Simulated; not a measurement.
# How long does CCSD(T) take for C2H8?

C2H8 (SMILES C.C) has 10 atoms, and is taken here as neutral and with spin multiplicity 1. A run at the CCSD(T)/cc-pVTZ level (172 basis functions) needed 33 s, on 1 thread of an Intel Xeon at 2.7 GHz. Every run below took under a minute.

Neighbour distances: C–H 1.09 Å. No bond of normal length joins CH4 and CH4, which come within 2.24 Å. Single points, computed with an electronic-structure code. Each one ran with 1 thread of an Intel Xeon at 2.7 GHz.

| Method | Basis | Energy (hartree) | Correlation energy (hartree) | Wall time | Notes |
| --- | --- | --- | --- | --- | --- |
| PBE-D4 | 6-31G* (46 functions) | −80.89038 | – | 0.85 s |  |
| SVWN5 | 6-31G* (46 functions) | −80.19654 | – | 0.43 s |  |
| B97M-V | 6-31G* (46 functions) | −81.01694 | – | 2.5 s |  |
| r²SCAN+rVV10 | 6-31G* (46 functions) | −80.92623 | – | 2.2 s |  |
| HF | 6-31G* (46 functions) | −80.38687 | – | 0.20 s |  |
| B3LYP | 6-31G* (46 functions) | −81.03462 | – | 0.65 s |  |
| CAM-B3LYP-D3(BJ)-ATM | 6-31G* (46 functions) | −80.96968 | – | 0.84 s |  |
| ωB97M-V | 6-31G* (46 functions) | −80.94248 | – | 3.0 s |  |
| B2PLYP | 6-31G* (46 functions) | −80.89558 | – | 1.6 s | 2 frozen orbitals |
| MP2 | 6-31G* (46 functions) | −80.66337 | −0.27650 | 0.24 s | 2 frozen orbitals |
| RPA@PBE | 6-31G* (46 functions) | −80.86448 | −0.48808 | 1.1 s | 2 frozen orbitals |
| CCSD(T) | 6-31G* (46 functions) | −80.71008 | −0.32321 | 0.84 s | 2 frozen orbitals |
| CCSD(T) | cc-pVTZ (172 functions) | −80.87536 | −0.45220 | 33 s | 2 frozen orbitals |

At the same numerical settings on the same kind of machine, ωB97M-V/6-31G* took about 1.2 times as long as B97M-V/6-31G*, B2PLYP/6-31G* about 0.62 times and RPA@PBE/6-31G* about 0.43 times. A ratio under one can come from fewer iterations or a quieter host. No ratio to B97M-V/6-31G* is drawn for the other higher levels, because of different settings or a very short run. MP2/6-31G* gives 86 % of the correlation energy of CCSD(T)/6-31G*.

The CCSD(T)/cc-pVTZ run was launched with `dft run run.yaml --threads 1 --pin off --max-ram 2610MiB --events-out events.jsonl --progress --plain --runs-dir runs`.

Each time is the wall time of a single run on a shared host, where other jobs can slow it. The program was a development build of December 2026, and later builds may differ in speed. Unless noted, its times include a search for a lower state from other starts. Results belong to these settings; their convergence is not shown here.
